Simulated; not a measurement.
# Timings for C2H6Cl2Ti: r²SCAN, PBE0 and more

C2H6Cl2Ti (SMILES [CH3][Ti]([CH3])([Cl])[Cl]) has 11 atoms, and is taken here as neutral and with spin multiplicity 3, which need not be its ground state. A run at the PBE0/def2-SVPD level (176 basis functions) took 54 s, on 2 threads of an Arm Neoverse V2. Every run below took under a minute.

Neighbour distances: Ti–Cl 2.16 Å, Ti–C 2.17 Å, C–H 1.09 to 1.10 Å. Single points, run with an electronic-structure code. Settings: unrestricted. Each run used 2 threads of an Arm Neoverse V2.
- r²SCAN-D4 (def2-SVP, 125 functions; no search from other starts): 15 s; energy −1849.14507 hartree
- HF (STO-3G, 52 functions): 3.6 s; energy −1827.32976 hartree

No cost ratio is given, since the runs differ in settings.

Another geometry was used too. Neighbour distances: Ti–Cl 2.19 Å, Ti–C 2.02 Å, C–H 1.10 Å. Single point, computed with an electronic-structure code. Settings: def2-SVPD (176 functions); unrestricted. PBE0 took 54 s on 2 threads of an Arm Neoverse V2. Result: energy −1848.66900 hartree.

The PBE0/def2-SVPD run was launched with `dft run input.yaml --threads 2 --pin off --max-ram 5220MiB --events-out events.jsonl --progress --plain --runs-dir runs`.

Times are wall-clock times, each measured once on a shared host, where other jobs can slow it. The program was a development build of December 2026, and later builds may differ in speed. Unless noted, its times include a search for a lower state from other starts. Results belong to these settings; their convergence is not shown here.
